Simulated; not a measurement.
# The cost of calculations on GeN2H7

GeN2H7 has 10 atoms, and is taken here with a charge of +1 and with spin multiplicity 3, which need not be its ground state. A run at the r²SCAN-D4/def2-SVP level (95 basis functions) finished in 9.4 s, on 2 threads of an AMD EPYC (Zen 3).

Neighbour distances: Ge–N 1.91 Å, Ge–H 1.57 to 1.58 Å, N–H 1.01 to 1.02 Å. No bond of normal length joins GeNH4 and NH3, which come within 2.24 Å. Single points, computed with an electronic-structure code. Settings: unrestricted. Each run used 2 threads of an AMD EPYC (Zen 3).

| Method | Basis | Energy (hartree) | Wall time | Notes |
| --- | --- | --- | --- | --- |
| r²SCAN-D4 | def2-SVP (95 functions) | −2189.96368 | 9.4 s | no search from other starts |
| HF | STO-3G (35 functions) | −2163.05320 | 1.5 s |  |

No cost ratio is given, since the runs differ in settings.

The r²SCAN-D4/def2-SVP run was launched with `dft run input.yaml --threads 2 --pin off --max-ram 4350MiB --events-out events.jsonl --progress --plain --runs-dir runs`.

Each time is the wall time of a single run on a host shared with other jobs, which makes it rough. The times of the program are those of a development build of December 2026. Unless noted, its times include a search for a lower state from other starts. Results belong to these settings; their convergence is not shown here.
